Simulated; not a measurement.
# Timings for In2H4S2F2: LDA, CCSD(T) and more

In2H4S2F2 has 10 atoms, and is taken here as neutral and with spin multiplicity 1. A run at the CCSD(T)/def2-SVP level (136 basis functions) took 39 s, on 4 threads of an Arm Neoverse V1. Every run below took under a minute.

Neighbour distances include: In–In 3.54 Å, In–S 2.57 Å, In–F 1.96 Å, In–H 1.70 Å. Single points, computed with an electronic-structure code. Settings: core potential. Each run used 4 threads of an Arm Neoverse V1.

| Method | Basis | Energy (hartree) | Correlation energy (hartree) | HOMO–LUMO gap (eV) | Dipole (D) | Wall time | Notes |
| --- | --- | --- | --- | --- | --- | --- | --- |
| LDA | def2-TZVPP (302 functions) | −1374.36407 | – | 4.95 | – | 3.4 s |  |
| revPBE-D4 | def2-TZVPP (302 functions) | −1378.93128 | – | 5.14 | – | 4.8 s |  |
| B97M-V | def2-TZVPP (302 functions) | −1378.76366 | – | 5.69 | – | 22 s |  |
| r²SCAN-D4 | def2-TZVPP (302 functions) | −1379.04240 | – | 5.67 | 3.63 | 13 s | also forces |
| BHLYP-D4 | def2-TZVPP (302 functions) | −1378.80317 | – | 9.05 | – | 11 s |  |
| HSE06-D4 | def2-TZVPP (302 functions) | −1378.53899 | – | 6.42 | – | 11 s |  |
| PBE0-D4 | def2-TZVPP (302 functions) | −1378.56535 | – | 7.17 | – | 10 s |  |
| B2PLYP | def2-TZVPP (302 functions) | −1378.23572 | – | – | – | 17 s | 20 frozen orbitals |
| MP2 | def2-TZVPP (302 functions) | −1376.41220 | −1.44942 | – | – | 11 s | 20 frozen orbitals |
| RPA@PBE | def2-TZVPP (302 functions) | −1377.05309 | −2.20196 | – | – | 18 s | 20 frozen orbitals |
| CCSD(T) | def2-SVP (136 functions) | −1375.31506 | −0.89986 | – | – | 39 s | 20 frozen orbitals |

With matching settings and hardware, B2PLYP/def2-TZVPP took about 4.9 times as long as LDA/def2-TZVPP, MP2/def2-TZVPP about 3.1 times and RPA@PBE/def2-TZVPP about 5.2 times. No ratio to LDA/def2-TZVPP is drawn for r²SCAN-D4/def2-TZVPP or CCSD(T)/def2-SVP, since the runs differ in settings.

The CCSD(T)/def2-SVP run was launched with `dft run in.yaml --threads 4 --pin off --events-out ev --progress --plain --max-ram 11315MiB`.

Each time is the wall time of a single run on a host shared with other jobs, which makes it rough. The times of the program are those of a development build of December 2026. Unless noted, its times include a search for a lower state from other starts. Results belong to these settings; their convergence is not shown here.
